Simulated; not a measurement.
# How long does CCSD(T) take for C2H4N?

C2H4N has 7 atoms, and is taken here with a charge of −1 and with spin multiplicity 1. A run at the CCSD(T)/def2-TZVPPD level (179 basis functions) took 33 s, on 2 threads of an Arm Neoverse V1. Every run below took under a minute.

Neighbour distances: C–N 1.64 Å, C–C 1.31 Å, N–H 1.02 to 1.04 Å, C–H 1.10 Å. Single points, computed with an electronic-structure code. Settings: def2-TZVPPD (179 functions). Each run used 2 threads of an Arm Neoverse V1.
- PBE-D4: 1.6 s; energy −133.09658 hartree
- r²SCAN-D4: 3.3 s; energy −133.17471 hartree
- B3LYP-D4: 2.0 s; energy −133.27178 hartree
- PBE0-D4: 2.0 s; energy −133.09181 hartree, HOMO–LUMO gap 2.78 eV
- ωB97M-V: 6.5 s; energy −133.19242 hartree
- CCSD(T) (3 frozen orbitals): 33 s; energy −132.97712 hartree, correlation energy −0.62515 hartree

With matching settings and hardware, r²SCAN-D4 took about 2.0 times as long as PBE-D4, ωB97M-V about 4.1 times and CCSD(T) about 21 times. The highest filled level lies above zero in at least one run, where the extra charge is then held only by the finite basis.

The CCSD(T) run was launched with `dft run in.yaml --threads 2 --pin off --events-out ev --progress --plain --max-ram 4352MiB`.

Each time is the wall time of a single run on a host shared with other jobs, which makes it rough. The times of the program are those of a development build of December 2026. Unless noted, its times include a search for a lower state from other starts. The results hold for the settings shown, and need not be converged.
